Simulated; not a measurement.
The cost of calculations on SnSiHClF

SnSiHClF (SMILES F[SiH]=[Sn][Cl]) has 5 atoms, and is taken here as neutral and with spin multiplicity 2. A run at the CCSD(T)/def2-SVP level (81 basis functions) finished in 39 s, on 1 thread of an Intel Xeon at 2.5 GHz (Skylake/Cascade Lake). Every run below took under a minute.

Neighbour distances: Sn–Cl 2.43 Å, Sn–Si 2.57 Å, Si–F 1.63 Å, Si–H 1.50 Å. Single points, computed with an electronic-structure code. Settings: unrestricted; core potential. Each run used 1 thread of an Intel Xeon at 2.5 GHz (Skylake/Cascade Lake).

Method   Basis                       Energy (hartree)  Correlation energy (hartree)  Dipole (D)  Wall time  Notes
PBE0     def2-TZVPD (194 functions)  −1064.22705       –                             1.99        27 s       also forces
MP2      def2-TZVPP (179 functions)  −1062.79841       −0.84199                      –           33 s       15 frozen orbitals
CCSD(T)  def2-SVP (81 functions)     −1062.08526       −0.53442                      –           39 s       15 frozen orbitals

No ratio to PBE0/def2-TZVPD is drawn for MP2/def2-TZVPP or CCSD(T)/def2-SVP, since the runs differ in settings.

Another geometry was used too. Neighbour distances: Sn–Cl 2.38 Å, Sn–Si 2.54 Å, Si–F 1.64 Å, Si–H 1.47 Å. Single point, run with an electronic-structure code. Settings: def2-SVP (81 functions); unrestricted; no search from other starts; core potential. r²SCAN-D4 took 8.4 s on 1 thread of an Intel Xeon at 2.5 GHz (Skylake/Cascade Lake). Result: energy −1064.16715 hartree.

The CCSD(T)/def2-SVP run was launched with:
    dft run input.yaml --threads 1 --pin off --max-ram 2610MiB --events-out events.jsonl --progress --plain --runs-dir runs

Times are wall-clock times, each measured once on a shared host, where other jobs can slow it. The times of the program are those of a development build of December 2026. Unless noted, its times include a search for a lower state from other starts. Results belong to these settings; their convergence is not shown here.
